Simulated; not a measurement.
# The cost of calculations on C4H6F4

C4H6F4 (SMILES CC(F)C(F)C(F)F) has 14 atoms, and is taken here as neutral and with spin multiplicity 1. A run at the CCSD(T)/def2-TZVPP level (332 basis functions) needed 28 s, on one NVIDIA H100 GPU and 2 threads of an AMD EPYC 7R13 (Zen 3). Every run below took under a minute.

Neighbour distances: C–F 1.35 to 1.39 Å, C–C 1.51 to 1.52 Å, C–H 1.09 to 1.10 Å. Single points, run with an electronic-structure code. Hardware for each run: one NVIDIA H100 GPU and 2 threads of an AMD EPYC 7R13 (Zen 3).

| Method | Basis | Energy (hartree) | Correlation energy (hartree) | HOMO–LUMO gap (eV) | Dipole (D) | Wall time | Notes |
| --- | --- | --- | --- | --- | --- | --- | --- |
| LDA | def2-TZVPP (332 functions) | −551.67027 | – | 7.66 | – | 13 s |  |
| revPBE-D4 | def2-TZVPP (332 functions) | −555.48830 | – | 7.81 | – | 13 s |  |
| B97M-V | def2-TZVPP (332 functions) | −555.50486 | – | 8.56 | – | 16 s |  |
| r²SCAN-D4 | def2-TZVPP (332 functions) | −555.39215 | – | 8.65 | 2.31 | 18 s | also forces |
| HSE06-D4 | def2-TZVPP (332 functions) | −555.06121 | – | 9.63 | – | 15 s |  |
| LC-ωPBE | def2-TZVPP (332 functions) | −555.33668 | – | 15.31 | – | 10 s |  |
| PBE0-D4 | def2-TZVPP (332 functions) | −555.08683 | – | 10.41 | – | 14 s |  |
| B2PLYP | def2-TZVPP (332 functions) | −555.29068 | – | – | – | 18 s | 8 frozen orbitals |
| MP2 | def2-QZVPP (636 functions) | −554.78110 | −1.80213 | – | – | 8.5 s | 8 frozen orbitals |
| RPA@PBE | def2-TZVPP (332 functions) | −555.43358 | −2.57355 | – | – | 7.0 s | 8 frozen orbitals |
| CCSD(T) | def2-TZVPP (332 functions) | −554.70961 | −1.75454 | – | – | 28 s | 8 frozen orbitals |

No ratio to LDA/def2-TZVPP is drawn for the higher levels, because of different settings or a GPU on a shared host.

The CCSD(T)/def2-TZVPP run was launched with `dft run in.yaml --threads 2 --pin off --events-out ev --progress --plain --max-ram 32768MiB --backend cuda --devices 0, --max-vram 18GiB`.

Times are wall-clock times, each measured once on a host shared with other jobs, which makes it rough. Other jobs may have used the GPU too. The program was a development build of December 2026, and later builds may differ in speed. Unless noted, its times include a search for a lower state from other starts. The results hold for the settings shown, and need not be converged.
